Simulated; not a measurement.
# How long does r²SCAN take for CH7AlSSi?

CH7AlSSi has 11 atoms, and is taken here as neutral and with spin multiplicity 1. A run at the r²SCAN-D4/def2-SVP level (103 basis functions) needed 2.1 s, on 2 threads of an Arm Neoverse V1. Every run below took under ten seconds.

Neighbour distances include: Si–S 2.64 Å, Al–S 2.32 Å, Al–Si 2.47 Å, Si–C 1.92 Å. Single points, computed with an electronic-structure code. Each run used 2 threads of an Arm Neoverse V1.

| Method | Basis | Energy (hartree) | Wall time | Notes |
| --- | --- | --- | --- | --- |
| r²SCAN-D4 | def2-SVP (103 functions) | −972.01177 | 2.1 s | no search from other starts |
| HF | STO-3G (39 functions) | −959.26951 | 0.16 s |  |

No cost ratio is given, since the runs differ in settings.

The r²SCAN-D4/def2-SVP run was launched with `dft run input.yaml --threads 2 --pin off --max-ram 4350MiB --events-out events.jsonl --progress --plain --runs-dir runs`.

Each time is the wall time of a single run on a shared host, where other jobs can slow it. The program was a development build of December 2026, and later builds may differ in speed. Unless noted, its times include a search for a lower state from other starts. Results belong to these settings; their convergence is not shown here.
